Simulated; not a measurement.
HfF4: results and run times by method

The system is a crystal of composition HfF4. A run at the r²SCAN level (5 atoms, 6×6×4 k mesh) finished in 9.8 s, on 1 thread of an Arm Neoverse V2.

Starting cell: 5 atoms, space group P4/mmm, edges of 3.564, 3.564 and 5.336 Å, angles of 90°, 13.56 Å³ per atom. Relaxation of cell and atoms, computed with an electronic-structure code. Settings: plane waves to 420 eV with PAW; a 6×6×4 k mesh; no spin polarisation. PBE-D3(BJ) took 13 s on 1 thread of an Intel Xeon 6975P-C (Granite Rapids). Result: relaxed volume 13.65 Å³/atom, gap 5.67 eV.

Another cell: 5 atoms, space group P4/mmm, edges of 3.577, 3.577 and 6.015 Å, angles of 90°, 15.39 Å³ per atom. Single point with forces and stress, run with an electronic-structure code. Settings: plane waves to 500 eV with PAW; a 6×6×4 k mesh; no spin polarisation. r²SCAN took 9.8 s on 1 thread of an Arm Neoverse V2. Result: gap 6.29 eV, pressure −3.9 GPa, largest force 0.318 eV/Å.

The r²SCAN run was launched with:
    dft run input.yaml --threads 1 --pin off --max-ram 2560MiB --backend cpu --events-out ev --progress --plain --runs-dir out

Each time is the wall time of a single run on a host shared with other jobs, which makes it rough. The times of the program are those of a development build of December 2026. Gaps are read on the k mesh, which can miss the band edges. The results hold for the settings shown, and need not be converged.
